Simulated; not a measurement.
What r²SCAN and PBE0 cost for CH4BrFSi

CH4BrFSi (SMILES C[SiH](F)Br) has 8 atoms, and is taken here as neutral and with spin multiplicity 3, which need not be its ground state. A run at the PBE0/def2-TZVPD level (213 basis functions) took 2.2 min, on 1 thread of an Intel Xeon at 2.5 GHz (Skylake/Cascade Lake). Every run below took under five minutes.

Neighbour distances include: Si–Br 2.23 Å, Si–F 1.63 Å, Si–C 1.86 Å, Si–H 1.48 Å. Single point, computed with an electronic-structure code. Settings: def2-TZVPD (213 functions); unrestricted. PBE0 took 2.2 min on 1 thread of an Intel Xeon at 2.5 GHz (Skylake/Cascade Lake). Result: energy −3003.38850 hartree.

Another geometry was used too. Neighbour distances include: Si–Br 2.21 Å, Si–F 1.60 Å, Si–C 1.88 Å, Si–H 1.44 Å. Single point, run with an electronic-structure code. Settings: def2-SVP (98 functions); unrestricted; no search from other starts. r²SCAN-D4 took 9.9 s on 1 thread of an Intel Xeon at 2.5 GHz (Skylake/Cascade Lake). Result: energy −3003.24638 hartree.

The PBE0/def2-TZVPD run was launched with:
    dft run input.yaml --threads 1 --pin off --max-ram 2610MiB --events-out events.jsonl --progress --plain --runs-dir runs

Times are wall-clock times, each measured once on a shared host, where other jobs can slow it. The times of the program are those of a development build of December 2026. Unless noted, its times include a search for a lower state from other starts. The results hold for the settings shown, and need not be converged.
